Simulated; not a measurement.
# How long does HSE06 take for C215S?

The system is a supercell of composition C215S with a charge of +1 per cell. A run at the HSE06 level (216 atoms, 1×1×1 shifted k mesh) took 1.8 min, on one NVIDIA GB200 GPU and 8 threads of an Arm Neoverse V2. Every run below took under five minutes.

Cell: 216 atoms, edges of 10.661 Å, angles of 90°, 5.61 Å³ per atom. Single point with forces, populations and analysis of states, run with an electronic-structure code. Settings: plane waves to 420 eV with PAW; a 1×1×1 shifted k mesh; spin-polarised; symmetry off. HSE06 took 1.8 min on one NVIDIA GB200 GPU and 8 threads of an Arm Neoverse V2. Result: largest force 0.240 eV/Å.

At one k point in this cell, the results of HSE06 may be off.

Starting cell: 216 atoms, edges of 10.661 Å, angles of 90°, 5.61 Å³ per atom. Its atoms' positions may differ from those above. Relaxation of the atoms, computed with an electronic-structure code. Further output: populations. Settings: plane waves to 420 eV with PAW; a 1×1×1 shifted k mesh; spin-polarised; symmetry off. PBEsol took 35 s on one NVIDIA GB200 GPU and 8 threads of an Arm Neoverse V2. Result: gap 0.79 eV, net moment 1.00 μB.

The HSE06 run was launched with `dft run in.yaml --threads 8 --pin off --max-ram 118750MiB --runs-dir r --events-out ev --progress --plain --backend cuda --devices 0, --max-vram 170GiB`.

Times are wall-clock times, each measured once on a shared host, where other jobs can slow it. Other jobs may have used the GPU too. The program was a development build of December 2026, and later builds may differ in speed. With spin, its times can include a search for a lower state. Gaps lie between the cell's highest filled and lowest empty level on the k mesh. Results belong to these settings; their convergence is not shown here.
